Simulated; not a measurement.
# ScRh2Sn: results and run times by method

The system is a crystal of composition ScRh2Sn. A relaxation of cell and atoms at the r²SCAN level (4 atoms, 12×12×12 k mesh) finished in 4.3 min, on 1 thread of an Arm Neoverse V2. Every run below took under five minutes.

Starting cell: 4 atoms, space group Fm-3m, edges of 4.538 Å, angles of 60°, 16.52 Å³ per atom. Relaxations of cell and atoms, run with an electronic-structure code. Settings: a 12×12×12 k mesh.
- PBE (plane waves to 420 eV with PAW; no spin polarisation): 23 s on 1 thread of an Intel Xeon 6975P-C (Granite Rapids); relaxed volume 16.79 Å³/atom, no gap
- r²SCAN (plane waves to 500 eV with PAW; spin-polarised; also populations): 4.3 min on 1 thread of an Arm Neoverse V2; relaxed volume 16.44 Å³/atom, no gap, net moment 0.74 μB

No cost ratio is given, since the runs differ in hardware and settings.

The r²SCAN run was launched with `dft run input.yaml --threads 1 --pin off --max-ram 2560MiB --backend cpu --events-out ev --progress --plain --runs-dir out`.

Each time is the wall time of a single run on a host shared with other jobs, which makes it rough. The times of the program are those of a development build of December 2026. With spin, its times can include a search for a lower state. Some runs may not have reached the lowest state. Results belong to these settings; their convergence is not shown here.
